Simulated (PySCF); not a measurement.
# C6H13OP at 2 levels of theory: results, times and hardware

C6H13OP (SMILES CC(C)=PCCCO) has 21 atoms, and is taken here as neutral and with spin multiplicity 1. An NMR calculation at the PBE0/pcSseg-1 level (208 basis functions) needed 35 s in PySCF, on 1 thread of an Intel Xeon Platinum 8375C (Ice Lake).

Neighbour distances include: C–P 1.69 to 1.87 Å, C–O 1.40 Å, C–C 1.50 to 1.53 Å, O–H 0.96 Å. NMR calculations, computed with PySCF 2.14.0 (with in-house routines). Settings: pcSseg-1 (208 functions); density fitting. Hardware for each run: 1 thread of an Intel Xeon Platinum 8375C (Ice Lake).
- PBE0 (continuum solvent, tetrahydrofuran): 35 s; mean C shielding 117.5 ppm, mean H shielding 29.03 ppm, HOMO–LUMO gap 5.38 eV
- ωB97X-D: 48 s; mean C shielding 118.4 ppm, mean H shielding 29.35 ppm, HOMO–LUMO gap 8.89 eV

No cost ratio is given, since the runs differ in settings.

Times are wall-clock times, each measured once on a host shared with other jobs, which makes it rough. Results belong to these settings; their convergence is not shown here.
